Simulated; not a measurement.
# The cost of calculations on GaN2H3

GaN2H3 has 6 atoms, and is taken here as neutral and with spin multiplicity 1. A run at the r²SCAN-D4/def2-SVP level (75 basis functions) took 0.67 s, on 2 threads of an Intel Xeon 6975P-C (Granite Rapids). Every run below took under ten seconds.

Neighbour distances: Ga–N 2.13 Å, N–N 1.12 Å. No bond of normal length joins GaN2, H, H and H, which come within 0.81 Å. Single points, computed with an electronic-structure code. Each one ran with 2 threads of an Intel Xeon 6975P-C (Granite Rapids).

| Method | Basis | Energy (hartree) | HOMO–LUMO gap (eV) | Wall time | Notes |
| --- | --- | --- | --- | --- | --- |
| r²SCAN-D4 | def2-SVP (75 functions) | −2035.67542 | 2.34 | 0.67 s | no search from other starts |
| HF | STO-3G (31 functions) | −2009.90686 | – | 0.32 s |  |

No cost ratio is given, since the runs differ in settings.

The r²SCAN-D4/def2-SVP run was launched with `dft run input.yaml --threads 2 --pin off --max-ram 4350MiB --events-out events.jsonl --progress --plain --runs-dir runs`.

Each time is the wall time of a single run on a host shared with other jobs, which makes it rough. The times of the program are those of a development build of December 2026. Unless noted, its times include a search for a lower state from other starts. Results belong to these settings; their convergence is not shown here.
